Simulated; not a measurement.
# The cost of calculations on Al4Sb4

Al4Sb4 has 8 atoms, and is taken here with a charge of +1 and with spin multiplicity 2. A run at the PBE0-D4/def2-SVP level (176 basis functions) needed 28 s, on 4 threads of an Arm Neoverse V1. Every run below took under a minute.

Neighbour distances: Sb–Sb 2.93 to 2.96 Å, Al–Sb 2.57 to 2.94 Å, Al–Al 2.59 to 2.97 Å. Single points, run with an electronic-structure code. Settings: def2-SVP (176 functions); unrestricted; no search from other starts; core potential. Each run used 4 threads of an Arm Neoverse V1.
- PBE-D4 (started from an earlier run): 15 s; energy −1929.86637 hartree
- PBE0-D4: 28 s; energy −1929.97818 hartree
- r²SCANh-D4 (started from an earlier run): 39 s; energy −1930.59485 hartree

No ratio to PBE-D4 is drawn for PBE0-D4 or r²SCANh-D4, because of different settings or a start from an earlier run. ⟨S²⟩ of the unrestricted determinant reaches 1.23, against 0.75 for a pure spin state.

The PBE0-D4 run was launched with `dft run in.yaml --threads 4 --pin off --events-out ev --progress --plain --max-ram 4787MiB`.

Each time is the wall time of a single run on a shared host, where other jobs can slow it. The program was a development build of December 2026, and later builds may differ in speed. The results hold for the settings shown, and need not be converged.
